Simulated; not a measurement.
# Timings for AlBPF: HF and r²SCAN

AlBPF (SMILES [B][P-][Al][F]) has 4 atoms, and is taken here with a charge of −1 and with spin multiplicity 2. A run at the r²SCAN-D4/def2-SVPD level (91 basis functions) finished in 1.9 s, on 2 threads of an Intel Xeon Platinum 8375C (Ice Lake).

Neighbour distances: Al–P 2.38 Å, Al–F 1.72 Å, B–P 1.70 Å. Single points, computed with an electronic-structure code. Settings: unrestricted. Hardware for each run: 2 threads of an Intel Xeon Platinum 8375C (Ice Lake).
- r²SCAN-D4 (def2-SVPD, 91 functions; no search from other starts): 1.9 s; energy −708.11435 hartree
- HF (STO-3G, 28 functions): 0.64 s; energy −697.99835 hartree

No cost ratio is given, since the runs differ in settings. ⟨S²⟩ of the unrestricted determinant reaches 1.53, against 0.75 for a pure spin state.

The r²SCAN-D4/def2-SVPD run was launched with `dft run input.yaml --threads 2 --pin off --max-ram 4350MiB --events-out events.jsonl --progress --plain --runs-dir runs`.

Times are wall-clock times, each measured once on a host shared with other jobs, which makes it rough. The program was a development build of December 2026, and later builds may differ in speed. Unless noted, its times include a search for a lower state from other starts. The results hold for the settings shown, and need not be converged.
